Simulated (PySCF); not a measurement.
# C8H8 at 2 levels of theory: results, times and hardware

C8H8 (SMILES C#CC1(C=C)CC1=C) has 16 atoms, and is taken here as neutral and with spin multiplicity 1. A TDDFT calculation at the PBE0/def2-SVPD level (224 basis functions) took 60 s in PySCF, on 1 thread of an Arm Neoverse N1. Every run below took under five minutes.

Neighbour distances: C–C 1.20 to 1.54 Å, C–H 1.05 to 1.08 Å. TDDFT calculation with polarisability, run with PySCF 2.14.0 (with in-house routines). Settings: def2-SVPD (224 functions); density fitting. PBE0 (6 singlets and 2 triplets) took 60 s on 1 thread of an Arm Neoverse N1. Result: lowest singlet excitation 5.41 eV, HOMO–LUMO gap 6.73 eV.

Another geometry was used too. Neighbour distances: C–C 1.21 to 1.56 Å, C–H 1.07 to 1.10 Å. TDDFT calculation with polarisability, computed with PySCF 2.14.0 (with in-house routines). Settings: def2-SVPD (224 functions); density fitting; continuum solvent, chloroform. CAM-B3LYP (6 singlets) took 38 s on 1 thread of an Intel Xeon Platinum 8488C (Sapphire Rapids). Result: lowest singlet excitation 5.86 eV, HOMO–LUMO gap 9.26 eV.

Each time is the wall time of a single run on a shared host, where other jobs can slow it. Results belong to these settings; their convergence is not shown here.
